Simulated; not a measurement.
# CHCrF3: results and run times by method

CHCrF3 has 6 atoms, and is taken here as neutral and with spin multiplicity 1. A run at the CCSD(T)/def2-TZVPP level (202 basis functions) needed 4.0 min, on 4 threads of an Intel Xeon at 2.5 GHz, building on an earlier run.

Neighbour distances: Cr–F 1.70 Å, Cr–C 1.57 Å, C–H 1.10 Å. Single points, computed with an electronic-structure code. Settings: no search from other starts; started from an earlier run. Hardware for each run: 4 threads of an Intel Xeon at 2.5 GHz.

| Method | Basis | Energy (hartree) | Correlation energy (hartree) | HOMO–LUMO gap (eV) | Wall time | Notes |
| --- | --- | --- | --- | --- | --- | --- |
| BLYP-D4 | def2-TZVP (175 functions) | −1382.95768 | – | 2.56 | 2.5 s |  |
| PBE-D4 | def2-TZVP (175 functions) | −1382.37700 | – | 2.59 | 2.6 s |  |
| r²SCAN-D4 | def2-TZVP (175 functions) | −1382.74026 | – | 2.90 | 4.3 s |  |
| HF | def2-TZVP (175 functions) | −1380.00784 | – | 12.22 | 28 s |  |
| CAM-B3LYP-D4 | def2-TZVP (175 functions) | −1382.81955 | – | 7.97 | 4.9 s |  |
| PBE0-D4 | def2-TZVP (175 functions) | −1382.30931 | – | 5.32 | 3.5 s |  |
| r²SCAN0-D4 | def2-TZVP (175 functions) | −1382.58942 | – | 5.56 | 6.0 s |  |
| PBE-QIDH | def2-TZVP (175 functions) | −1382.13868 | – | – | 8.5 s | 9 frozen orbitals |
| MP2 | def2-TZVP (175 functions) | −1381.56446 | −1.55661 | – | 30 s | 9 frozen orbitals |
| RPA@PBE | def2-TZVP (175 functions) | −1382.11035 | −2.25447 | – | 6.0 s | 9 frozen orbitals |
| CCSD(T) | def2-TZVPP (202 functions) | −1381.68812 | −1.67161 | – | 4.0 min | 9 frozen orbitals |

No ratio to PBE-D4/def2-TZVP is drawn for the higher levels, because of different settings or a start from an earlier run. The T1 diagnostic reaches 0.068, so coupled cluster is less dependable here than usual.

The CCSD(T)/def2-TZVPP run was launched with `dft run in.yaml --threads 4 --pin off --events-out ev --progress --plain --max-ram 3916MiB`.

Each time is the wall time of a single run on a host shared with other jobs, which makes it rough. The program was a development build of December 2026, and later builds may differ in speed. The results hold for the settings shown, and need not be converged.
